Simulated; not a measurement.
# CH3BF2O: results and run times by method

CH3BF2O (SMILES OB(F)CF) has 8 atoms, and is taken here as neutral and with spin multiplicity 1. A run at the CCSD(T)/def2-TZVPP level (197 basis functions) needed 37 s, on 2 threads of an AMD EPYC 9R45 (Zen 5). Every run below took under a minute.

Neighbour distances include: C–F 1.40 Å, B–F 1.33 Å, B–O 1.34 Å, B–C 1.58 Å. Single points, run with an electronic-structure code. Hardware for each run: 2 threads of an AMD EPYC 9R45 (Zen 5).

| Method | Basis | Energy (hartree) | Correlation energy (hartree) | HOMO–LUMO gap (eV) | Dipole (D) | Wall time | Notes |
| --- | --- | --- | --- | --- | --- | --- | --- |
| BLYP-D4 | def2-TZVPP (197 functions) | −339.88952 | – | 7.28 | – | 1.0 s |  |
| revPBE-D4 | def2-TZVPP (197 functions) | −339.83353 | – | 7.28 | – | 1.1 s |  |
| B97M-V | def2-TZVPP (197 functions) | −339.85272 | – | 8.19 | – | 2.9 s |  |
| r²SCAN-D4 | def2-TZVPP (197 functions) | −339.77873 | – | 8.04 | 1.24 | 1.9 s | also forces |
| HSE06-D4 | def2-TZVPP (197 functions) | −339.57114 | – | 9.21 | – | 1.3 s |  |
| PBE0-D4 | def2-TZVPP (197 functions) | −339.58659 | – | 10.01 | – | 1.1 s |  |
| r²SCAN0-D4 | def2-TZVPP (197 functions) | −339.73640 | – | 10.53 | – | 1.9 s |  |
| B2PLYP | def2-TZVPP (197 functions) | −339.72559 | – | – | – | 2.1 s | 5 frozen orbitals |
| MP2 | def2-QZVPP (375 functions) | −339.40986 | −1.08344 | – | – | 7.5 s | 5 frozen orbitals |
| RPA@PBE | def2-TZVPP (197 functions) | −339.78939 | −1.53489 | – | – | 2.2 s | 5 frozen orbitals |
| CCSD(T) | def2-TZVPP (197 functions) | −339.35935 | −1.04830 | – | – | 37 s | 5 frozen orbitals |

On like hardware and at like settings, B2PLYP/def2-TZVPP took about 2.1 times as long as BLYP-D4/def2-TZVPP, RPA@PBE/def2-TZVPP about 2.2 times and CCSD(T)/def2-TZVPP about 37 times. No ratio to BLYP-D4/def2-TZVPP is drawn for r²SCAN-D4/def2-TZVPP or MP2/def2-QZVPP, since the runs differ in settings.

The CCSD(T)/def2-TZVPP run was launched with `dft run in.yaml --threads 2 --pin off --events-out ev --progress --plain --max-ram 4352MiB`.

Each time is the wall time of a single run on a shared host, where other jobs can slow it. The times of the program are those of a development build of December 2026. Unless noted, its times include a search for a lower state from other starts. The results hold for the settings shown, and need not be converged.
